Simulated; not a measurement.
The cost of calculations on SiAsH5SeS

SiAsH5SeS (SMILES [AsH2]S[SiH2][SeH]) has 9 atoms, and is taken here as neutral and with spin multiplicity 1. A run at the CCSD(T)/def2-TZVPP level (250 basis functions) took 3.9 min, on 4 threads of an Arm Neoverse V2. Every run below took under five minutes.

Neighbour distances include: As–S 2.25 Å, Si–Se 2.28 Å, Si–S 2.13 Å, Se–H 1.47 Å. Single points, computed with an electronic-structure code. Each run used 4 threads of an Arm Neoverse V2.

Method      Basis                       Energy (hartree)  Correlation energy (hartree)  HOMO–LUMO gap (eV)  Dipole (D)  Wall time  Notes
LDA         def2-TZVPP (250 functions)  −5318.93637       –                             4.11                –           1.4 s
BLYP-D4     def2-TZVPP (250 functions)  −5328.29679       –                             4.13                –           2.2 s
B97M-V      def2-TZVPP (250 functions)  −5327.18296       –                             4.79                –           10 s
r²SCAN-D4   def2-TZVPP (250 functions)  −5328.13695       –                             4.65                0.57        6.5 s      also forces
HSE06-D4    def2-TZVPP (250 functions)  −5327.38970       –                             5.42                –           4.6 s
PBE0-D4     def2-TZVPP (250 functions)  −5327.39959       –                             6.18                –           4.2 s
r²SCAN0-D4  def2-TZVPP (250 functions)  −5328.10847       –                             6.46                –           7.5 s
B2PLYP      def2-TZVPP (250 functions)  −5327.20160       –                             –                   –           7.0 s      28 frozen orbitals
MP2         def2-QZVPP (468 functions)  −5325.08012       −1.46140                      –                   –           25 s       28 frozen orbitals
RPA@PBE     def2-TZVPP (250 functions)  −5324.81773       −1.38656                      –                   –           6.0 s      28 frozen orbitals
CCSD(T)     def2-TZVPP (250 functions)  −5324.43618       −0.93036                      –                   –           3.9 min    28 frozen orbitals

On like hardware and at like settings, B2PLYP/def2-TZVPP took about 5.2 times as long as LDA/def2-TZVPP, RPA@PBE/def2-TZVPP about 4.5 times and CCSD(T)/def2-TZVPP about 170 times. No ratio to LDA/def2-TZVPP is drawn for r²SCAN-D4/def2-TZVPP or MP2/def2-QZVPP, since the runs differ in settings.

The CCSD(T)/def2-TZVPP run was launched with:
    dft run in.yaml --threads 4 --pin off --events-out ev --progress --plain --max-ram 10444MiB

Times are wall-clock times, each measured once on a host shared with other jobs, which makes it rough. The program was a development build of December 2026, and later builds may differ in speed. Unless noted, its times include a search for a lower state from other starts. The results hold for the settings shown, and need not be converged.
